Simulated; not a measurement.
# Timings for CH5AlClNSSi: r²SCAN0 and RPA@r²SCAN

CH5AlClNSSi has 11 atoms, and is taken here as neutral and with spin multiplicity 3, which need not be its ground state. A run at the RPA@r²SCAN/cc-pVTZ level (266 basis functions) finished in 35 s, on 4 threads of an Intel Xeon 6975P-C (Granite Rapids). Every run below took under a minute.

Neighbour distances include: Si–Cl 2.08 Å, Si–S 2.18 Å, Al–S 2.76 Å, Al–Si 2.39 Å. The geometry need not be a minimum. Single point, computed with an electronic-structure code. Settings: cc-pVTZ (266 functions); unrestricted. RPA@r²SCAN (no frozen orbitals) took 35 s on 4 threads of an Intel Xeon 6975P-C (Granite Rapids). Result: energy −1484.95006 hartree, correlation energy −1.82671 hartree.

Another geometry was used too. Neighbour distances include: Si–Cl 1.87 Å, Si–S 2.36 Å, Al–S 2.55 Å, Al–Si 2.37 Å. The geometry need not be a minimum. Single point, run with an electronic-structure code. Settings: def2-TZVPD (297 functions); unrestricted. r²SCAN0-D3(BJ) took 26 s on 4 threads of an Intel Xeon 6975P-C (Granite Rapids). Result: energy −1485.99085 hartree.

The RPA@r²SCAN/cc-pVTZ run was launched with `dft run in.yaml --threads 4 --pin off --events-out ev --progress --plain --max-ram 10444MiB`.

Each time is the wall time of a single run on a host shared with other jobs, which makes it rough. The program was a development build of December 2026, and later builds may differ in speed. Unless noted, its times include a search for a lower state from other starts. The results hold for the settings shown, and need not be converged.
